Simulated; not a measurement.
# The cost of calculations on Ga15N15Te

The system is a supercell of composition Ga15N15Te with a charge of −1 per cell. A run at the HSE06 level (31 atoms, 1×1×1 shifted k mesh) needed 51 s, on 8 threads of an AMD EPYC 9R45 (Zen 5), building on an earlier run.

Cell: 31 atoms, edges of 6.437, 6.437 and 10.487 Å, angles of 90°, 90° and 120°, 12.14 Å³ per atom. Single points with forces, computed with an electronic-structure code. Settings: a 1×1×1 shifted k mesh; spin-polarised; total moment held. Each one ran with 8 threads of an AMD EPYC 9R45 (Zen 5).
- PBE (plane waves to 550 eV with PAW (an earlier set)): 3.7 s; gap 0.44 eV, largest force 0.009 eV/Å, net moment 1.00 μB
- r²SCAN (plane waves to 500 eV with PAW (an earlier set)): 5.4 s; gap 0.74 eV, largest force 0.387 eV/Å, net moment 1.00 μB
- HSE06 (plane waves to 420 eV with PAW (an earlier set); started from an earlier run; also populations, field gradients and analysis of states): 51 s; gap 1.37 eV, largest force 0.284 eV/Å, net moment 1.00 μB

No ratio to PBE is drawn for r²SCAN or HSE06, since the runs differ in settings. At one k point in this cell, the results of HSE06 may be off.

The HSE06 run was launched with `dft run input.yaml --threads 8 --pin off --max-ram 18841MiB --backend cpu --events-out ev --progress --plain --runs-dir out`.

Each time is the wall time of a single run on a host shared with other jobs, which makes it rough. The times of the program are those of a development build of December 2026. With spin, its times can include a search for a lower state. Gaps lie between the cell's highest filled and lowest empty level on the k mesh. The 1×1×1 mesh is coarse, and a denser one would cost more. Results belong to these settings; their convergence is not shown here.
